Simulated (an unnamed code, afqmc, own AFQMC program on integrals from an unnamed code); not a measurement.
What PBE and CCSDT(Q) cost for BGeH2

BGeH2 has 4 atoms, and is taken here with a charge of +1 and with spin multiplicity 1. A run at the CCSDT(Q)/cc-pVTZ level (101 basis functions) needed 7.5 s in the unnamed code, on one NVIDIA H100 GPU and 2 threads of an AMD EPYC 7R13 (Zen 3).

Neighbour distances: B–Ge 1.89 Å, Ge–H 1.52 Å. Single points, computed with the unnamed code.

Method    Basis                       Energy (hartree)  Correlation energy (hartree)  Wall time  Hardware                                            Notes
PBE       cc-pVTZ (101 functions)     −2102.24239       –                             15 s       1 thread, AMD EPYC 7R13 (Zen 3)                     unrestricted
B97M-V    cc-pVTZ (101 functions)     −2102.22336       –                             58 s       1 thread, AMD EPYC 7R13 (Zen 3)                     unrestricted
r²SCAN    cc-pVTZ (101 functions)     −2102.57957       –                             30 s       1 thread, AMD EPYC 7R13 (Zen 3)                     unrestricted; also forces
HF        cc-pVTZ (101 functions)     −2100.82485       –                             9.0 s      1 thread, AMD EPYC 7R13 (Zen 3)                     unrestricted
B3LYP     cc-pVTZ (101 functions)     −2102.65651       –                             16 s       1 thread, AMD EPYC 7R13 (Zen 3)                     unrestricted
BHLYP     cc-pVTZ (101 functions)     −2102.57814       –                             19 s       1 thread, AMD EPYC 7R13 (Zen 3)                     unrestricted
PBE0      cc-pVTZ (101 functions)     −2102.30396       –                             17 s       1 thread, AMD EPYC 7R13 (Zen 3)                     unrestricted; also forces
B2PLYP    cc-pVTZ (101 functions)     −2102.16180       –                             20 s       1 thread, AMD EPYC 7R13 (Zen 3)                     15 frozen orbitals; unrestricted
RPA@PBE   cc-pVTZ (101 functions)     −2101.10787       −0.31906                      22 s       1 thread, AMD EPYC 7R13 (Zen 3)                     15 frozen orbitals; unrestricted
CCSD(T)   cc-pVTZ (101 functions)     −2100.96872       −0.20001                      34 s       1 thread, AMD EPYC 7R13 (Zen 3)                     15 frozen orbitals; also forces
CCSD(T)   def2-QZVPP (206 functions)  −2100.98101       −0.20781                      11 s       1 × NVIDIA H100 + 1 thread, AMD EPYC 7R13 (Zen 3)   15 frozen orbitals
CCSDT(Q)  cc-pVTZ (101 functions)     −2100.97186       −0.20316                      7.5 s      1 × NVIDIA H100 + 2 threads, AMD EPYC 7R13 (Zen 3)  15 frozen orbitals
CCSDTQ    cc-pVDZ (51 functions)      −2100.86870       −0.17546                      24 s       1 × NVIDIA H100 + 2 threads, AMD EPYC 7R13 (Zen 3)  15 frozen orbitals

No ratio to PBE/cc-pVTZ is drawn for the higher levels, because of different hardware or settings or searches for a lower state. ⟨S²⟩ of the unrestricted determinant reaches 1.02, against 0.00 for a pure spin state. CCSDT(Q)/cc-pVTZ lies 3.14 millihartree below CCSD(T)/cc-pVTZ. A busy host probably lengthened the run of CCSDTQ/cc-pVDZ.

The geometry is the same as above. Single point, computed with afqmc (an in-house AFQMC program). Settings: cc-pVDZ (51 functions); 8 correlated electrons; integrals made beforehand. AFQMC/CISD (phaseless, with the CISD trial state; statistical error 0.52 millihartree) result: energy −2100.86889 hartree.

The CCSDT(Q)/cc-pVTZ run was launched with:
    dft run in.yaml --threads 2 --pin off --events-out ev --progress --plain --max-ram 24576MiB --backend cuda --devices 0, --max-vram 18GiB

Times are wall-clock times, each measured once on a shared host, where other jobs can slow it. Other jobs may have used the GPU too. The times of the unnamed code are those of a development build of December 2026. Unless noted, its times include a search for a lower state from other starts. The results hold for the settings shown, and need not be converged.
